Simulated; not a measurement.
# How long does PBE0 take for In5Sb5H18?

In5Sb5H18 has 28 atoms, and is taken here with a charge of −1 and with spin multiplicity 2. A run at the PBE0-D4/def2-TZVP level (608 basis functions) took 7.5 s, on one NVIDIA H100 GPU and 2 threads of an AMD EPYC 7R13 (Zen 3).

Neighbour distances: In–Sb 2.83 to 2.93 Å, Sb–H 1.72 Å, In–H 1.74 Å. Single points, computed with an electronic-structure code. Settings: unrestricted; density fitting; core potential. Each run used one NVIDIA H100 GPU and 2 threads of an AMD EPYC 7R13 (Zen 3).

| Method | Basis | Energy (hartree) | Wall time | Notes |
| --- | --- | --- | --- | --- |
| PBE-D4 | def2-TZVP (608 functions) | −2162.86236 | 7.5 s | no search from other starts; started from an earlier run |
| r²SCAN-D3(BJ) | def2-SVPD (464 functions) | −2163.62628 | 22 s |  |
| PBE0-D4 | def2-TZVP (608 functions) | −2162.93064 | 7.5 s | no search from other starts |

No ratio to PBE-D4/def2-TZVP is drawn for r²SCAN-D3(BJ)/def2-SVPD or PBE0-D4/def2-TZVP, since the runs differ in settings. The highest filled level lies above zero in at least one run, where the extra charge is then held only by the finite basis.

The PBE0-D4/def2-TZVP run was launched with `dft run in.yaml --threads 2 --pin off --events-out ev --progress --plain --max-ram 31744MiB --backend cuda --devices 0, --max-vram 18GiB`.

Each time is the wall time of a single run on a host shared with other jobs, which makes it rough. Other jobs may have used the GPU too. The times of the program are those of a development build of December 2026. Unless noted, its times include a search for a lower state from other starts. The results hold for the settings shown, and need not be converged.
